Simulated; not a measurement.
Timings for C5H12N: HF and r²SCAN

C5H12N (SMILES C=[N+](CC)CC) has 18 atoms, and is taken here with a charge of +1 and with spin multiplicity 1. A run at the r²SCAN-D4/def2-SVP level (144 basis functions) finished in 2.2 s, on 2 threads of an Intel Xeon at 2.7 GHz. Every run below took under ten seconds.

Neighbour distances: C–N 1.27 to 1.45 Å, C–C 1.53 Å, C–H 1.08 to 1.09 Å. Single points, run with an electronic-structure code. Each run used 2 threads of an Intel Xeon at 2.7 GHz.

Method     Basis                     Energy (hartree)  Wall time  Notes
r²SCAN-D4  def2-SVP (144 functions)  −251.90474        2.2 s      no search from other starts
HF         STO-3G (42 functions)     −247.58488        0.57 s

No ratio is drawn from the two times, since the runs differ in settings.

The r²SCAN-D4/def2-SVP run was launched with:
    dft run input.yaml --threads 2 --pin off --max-ram 5220MiB --events-out events.jsonl --progress --plain --runs-dir runs

Each time is the wall time of a single run on a host shared with other jobs, which makes it rough. The program was a development build of December 2026, and later builds may differ in speed. Unless noted, its times include a search for a lower state from other starts. Results belong to these settings; their convergence is not shown here.
